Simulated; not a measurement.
# C2H7FN2Si: results and run times by method

C2H7FN2Si (SMILES C=C[Si](N)(N)F) has 13 atoms, and is taken here as neutral and with spin multiplicity 1. A run at the CCSD(T)/def2-TZVPP level (295 basis functions) took 3.8 s, on one NVIDIA H100 GPU and 2 threads of an AMD EPYC 7R13 (Zen 3). Every run below took under ten seconds.

Neighbour distances include: Si–F 1.61 Å, Si–N 1.70 Å, Si–C 1.85 Å, C–C 1.33 Å. Single points, computed with an electronic-structure code. Each run used one NVIDIA H100 GPU and 2 threads of an AMD EPYC 7R13 (Zen 3).

| Method | Basis | Energy (hartree) | Correlation energy (hartree) | HOMO–LUMO gap (eV) | Dipole (D) | Wall time | Notes |
| --- | --- | --- | --- | --- | --- | --- | --- |
| PBE-D4 | def2-TZVPP (295 functions) | −579.05008 | – | 4.63 | 1.75 | 1.8 s | also forces |
| r²SCAN-D4 | def2-TZVPP (295 functions) | −579.35857 | – | 5.13 | 1.79 | 2.3 s | also forces |
| B3LYP-D4 | def2-TZVPP (295 functions) | −579.57563 | – | 6.55 | 1.80 | 2.1 s | also forces |
| PBE0-D4 | def2-TZVPP (295 functions) | −579.09593 | – | 7.01 | – | 1.5 s |  |
| ωB97X-V | def2-TZVPP (295 functions) | −579.39308 | – | 11.67 | – | 2.4 s |  |
| B2PLYP | def2-TZVPP (295 functions) | −579.20380 | – | – | – | 4.7 s | 10 frozen orbitals |
| MP2 | def2-QZVPP (565 functions) | −578.58243 | −1.20108 | – | – | 3.2 s | 10 frozen orbitals |
| CCSD(T) | def2-TZVPP (295 functions) | −578.55533 | −1.19741 | – | – | 3.8 s | 10 frozen orbitals |

No ratio to PBE-D4/def2-TZVPP is drawn for the higher levels, because of different settings or a GPU on a shared host.

The CCSD(T)/def2-TZVPP run was launched with `dft run in.yaml --threads 2 --pin off --events-out ev --progress --plain --max-ram 22528MiB --backend cuda --devices 0, --max-vram 18GiB`.

Times are wall-clock times, each measured once on a host shared with other jobs, which makes it rough. Other jobs may have used the GPU too. The program was a development build of December 2026, and later builds may differ in speed. Unless noted, its times include a search for a lower state from other starts. The results hold for the settings shown, and need not be converged.
